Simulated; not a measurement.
# BeGa at 14 levels of theory: results, times and hardware

BeGa has 2 atoms, and is taken here with a charge of +1 and with spin multiplicity 1. A run at the full CI/aug-cc-pVTZ level (105 basis functions) took 35 s, on 1 thread of an Arm Neoverse V2.

Neighbour distances: Be–Ga 2.69 Å. Single points, run with an electronic-structure code. Hardware for each run: 1 thread of an Arm Neoverse V2.

| Method | Basis | Energy (hartree) | Correlation energy (hartree) | Wall time | Notes |
| --- | --- | --- | --- | --- | --- |
| LDA | aug-cc-pVTZ (105 functions) | −1936.06471 | – | 1.5 s | unrestricted |
| PBE | aug-cc-pVTZ (105 functions) | −1938.98957 | – | 3.3 s | unrestricted |
| B97M-V | aug-cc-pVTZ (105 functions) | −1938.96543 | – | 12 s | unrestricted |
| r²SCAN | aug-cc-pVTZ (105 functions) | −1939.27961 | – | 49 s | unrestricted; also forces |
| HF | aug-cc-pVTZ (105 functions) | −1937.64671 | – | 3.8 s | unrestricted |
| B3LYP | aug-cc-pVTZ (105 functions) | −1939.37376 | – | 6.5 s | unrestricted |
| PBE0 | aug-cc-pVTZ (105 functions) | −1939.03172 | – | 8.0 s | unrestricted; also forces |
| ωB97M-V | aug-cc-pVTZ (105 functions) | −1939.20935 | – | 13 s | unrestricted; also forces |
| B2PLYP | aug-cc-pVTZ (105 functions) | −1938.88780 | – | 14 s | 15 frozen orbitals; unrestricted |
| MP2 | cc-pVDZ (41 functions) | −1937.64344 | −0.07219 | 0.57 s | 9 frozen orbitals; also forces |
| RPA@PBE | aug-cc-pVTZ (105 functions) | −1937.78282 | −0.16058 | 5.5 s | 15 frozen orbitals; unrestricted |
| CCSD(T) | aug-cc-pVTZ (105 functions) | −1937.73130 | −0.08954 | 1.4 s | 15 frozen orbitals; no search from other starts |
| CCSDT(Q) | aug-cc-pVTZ (105 functions) | −1937.73183 | −0.09007 | 15 s | 15 frozen orbitals |
| full CI | aug-cc-pVTZ (105 functions) | −1937.73187 | – | 35 s | 15 frozen orbitals |

On like hardware and at like settings, full CI/aug-cc-pVTZ took about 2.3 times as long as CCSDT(Q)/aug-cc-pVTZ. ⟨S²⟩ of the unrestricted determinant reaches 0.49, against 0.00 for a pure spin state.

The full CI/aug-cc-pVTZ run was launched with `dft run in.yaml --threads 1 --pin off --events-out ev --progress --plain --max-ram 2393MiB`.

Each time is the wall time of a single run on a host shared with other jobs, which makes it rough. The times of the program are those of a development build of December 2026. Unless noted, its times include a search for a lower state from other starts. The results hold for the settings shown, and need not be converged.
